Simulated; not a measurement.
# How long does HSE06 take for TiAl16O24?

The system is a supercell of composition TiAl16O24 with a charge of +2 per cell. A run at the HSE06 level (41 atoms, 1×1×1 shifted k mesh) took 15 s, on one NVIDIA H100 GPU and 2 threads of an AMD EPYC 7R13 (Zen 3), building on an earlier run. Every run below took under a minute.

Cell: 41 atoms, edges of 5.181, 10.361 and 10.361 Å, angles of 55.3°, 8.54 Å³ per atom. Single points with forces, computed with an electronic-structure code. Settings: a 1×1×1 shifted k mesh; no spin polarisation. Hardware for each run: one NVIDIA H100 GPU and 2 threads of an AMD EPYC 7R13 (Zen 3).

| Method | Basis | Gap (eV) | Largest force (eV/Å) | Wall time | Notes |
| --- | --- | --- | --- | --- | --- |
| PBE | PAW (an earlier set), 550 eV | 0.78 | 0.008 | 11 s |  |
| r²SCAN | PAW (an earlier set), 500 eV | 1.19 | 0.130 | 9.1 s |  |
| HSE06 | PAW (an earlier set), 420 eV | 2.91 | 0.181 | 15 s | started from an earlier run; also populations and analysis of states |

No ratio to PBE is drawn for r²SCAN or HSE06, since the runs differ in settings.

Each time is the wall time of a single run on a host shared with other jobs, which makes it rough. Other jobs may have used the GPU too. The program was a development build of December 2026, and later builds may differ in speed. Gaps lie between the cell's highest filled and lowest empty level on the k mesh. The 1×1×1 mesh is coarse, and a denser one would cost more. The results hold for the settings shown, and need not be converged.
